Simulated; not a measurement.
# C2H4In: results and run times by method

C2H4In (SMILES C[CH+][In]) has 7 atoms, and is taken here with a charge of +1 and with spin multiplicity 3, which need not be its ground state. A run at the CCSD(T)/def2-TZVP level (136 basis functions) finished in 3.5 min, on 1 thread of an Intel Xeon at 2.5 GHz (Skylake/Cascade Lake). Every run below took under five minutes.

Neighbour distances: In–C 2.31 Å, C–C 1.46 Å, C–H 1.10 to 1.11 Å. Single points, computed with an electronic-structure code. Settings: unrestricted; core potential. Each one ran with 1 thread of an Intel Xeon at 2.5 GHz (Skylake/Cascade Lake).

| Method | Basis | Energy (hartree) | Correlation energy (hartree) | Wall time | Notes |
| --- | --- | --- | --- | --- | --- |
| PBE0 | def2-TZVPD (166 functions) | −268.35077 | – | 17 s | also forces |
| CCSD(T) | def2-TZVP (136 functions) | −267.60749 | −0.58255 | 3.5 min | 6 frozen orbitals |

No cost ratio is given, since the runs differ in settings.

Another geometry was used too. Neighbour distances: In–C 2.48 Å, C–C 1.44 Å, C–H 1.08 to 1.10 Å. Single point, run with an electronic-structure code. Settings: def2-SVP (74 functions); unrestricted; no search from other starts; core potential. r²SCAN-D4 took 6.3 s on 1 thread of an Intel Xeon at 2.5 GHz (Skylake/Cascade Lake). Result: energy −268.37543 hartree.

The CCSD(T)/def2-TZVP run was launched with `dft run input.yaml --threads 1 --pin off --max-ram 2610MiB --events-out events.jsonl --progress --plain --runs-dir runs`.

Each time is the wall time of a single run on a host shared with other jobs, which makes it rough. The times of the program are those of a development build of December 2026. Unless noted, its times include a search for a lower state from other starts. Results belong to these settings; their convergence is not shown here.
